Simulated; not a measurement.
# VN3H6O at 2 levels of theory: results, times and hardware

VN3H6O has 11 atoms, and is taken here as neutral and with spin multiplicity 3, which need not be its ground state. A run at the r²SCAN-D4/def2-SVP level (117 basis functions) needed 3.9 s, on 2 threads of a virtual AMD Turin (Zen 5). Every run below took under ten seconds.

Neighbour distances include: V–O 1.62 Å, V–N 1.76 to 1.80 Å, N–O 1.27 Å, V–H 1.50 Å. Single points, computed with an electronic-structure code. Settings: unrestricted. Each one ran with 2 threads of a virtual AMD Turin (Zen 5).

| Method | Basis | Energy (hartree) | Wall time | Notes |
| --- | --- | --- | --- | --- |
| r²SCAN-D4 | def2-SVP (117 functions) | −1186.56848 | 3.9 s | no search from other starts |
| HF | STO-3G (44 functions) | −1171.72267 | 1.7 s |  |

No ratio is drawn from the two times, since the runs differ in settings.

The r²SCAN-D4/def2-SVP run was launched with `dft run input.yaml --threads 2 --pin off --max-ram 5220MiB --events-out events.jsonl --progress --plain --runs-dir runs`.

Each time is the wall time of a single run on a shared host, where other jobs can slow it. The times of the program are those of a development build of December 2026. Unless noted, its times include a search for a lower state from other starts. The results hold for the settings shown, and need not be converged.
